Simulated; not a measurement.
# The cost of calculations on C2H7B2N

C2H7B2N has 12 atoms, and is taken here as neutral and with spin multiplicity 1. A run at the CCSD(T)/def2-TZVPP level (253 basis functions) needed 1.9 min, on 4 threads of an Arm Neoverse V1. Every run below took under five minutes.

Neighbour distances include: C–N 1.37 Å, C–C 1.48 Å, B–C 1.48 to 1.80 Å, B–B 1.68 Å. Single points, run with an electronic-structure code. Each run used 4 threads of an Arm Neoverse V1.

| Method | Basis | Energy (hartree) | Correlation energy (hartree) | HOMO–LUMO gap (eV) | Dipole (D) | Wall time | Notes |
| --- | --- | --- | --- | --- | --- | --- | --- |
| PBE-D4 | def2-TZVPP (253 functions) | −184.65178 | – | 4.02 | 1.88 | 2.6 s | also forces |
| r²SCAN-D4 | def2-TZVPP (253 functions) | −184.79067 | – | 4.50 | 1.86 | 4.6 s | also forces |
| B3LYP-D4 | def2-TZVPP (253 functions) | −184.92703 | – | 5.61 | 1.78 | 4.0 s | also forces |
| PBE0-D4 | def2-TZVPP (253 functions) | −184.67881 | – | 6.01 | – | 2.4 s |  |
| ωB97X-V | def2-TZVPP (253 functions) | −184.85019 | – | 10.31 | – | 7.0 s |  |
| B2PLYP | def2-TZVPP (253 functions) | −184.72470 | – | – | – | 5.0 s | 5 frozen orbitals |
| MP2 | def2-QZVPP (495 functions) | −184.45799 | −0.81539 | – | – | 23 s | 5 frozen orbitals |
| CCSD(T) | def2-TZVPP (253 functions) | −184.47375 | −0.83994 | – | – | 1.9 min | 5 frozen orbitals |

On like hardware and at like settings, r²SCAN-D4/def2-TZVPP took about 1.8 times as long as PBE-D4/def2-TZVPP, and B3LYP-D4/def2-TZVPP about 1.5 times. No ratio to PBE-D4/def2-TZVPP is drawn for the other higher levels, since the runs differ in settings.

The CCSD(T)/def2-TZVPP run was launched with `dft run in.yaml --threads 4 --pin off --events-out ev --progress --plain --max-ram 10444MiB`.

Times are wall-clock times, each measured once on a shared host, where other jobs can slow it. The program was a development build of December 2026, and later builds may differ in speed. Unless noted, its times include a search for a lower state from other starts. The results hold for the settings shown, and need not be converged.
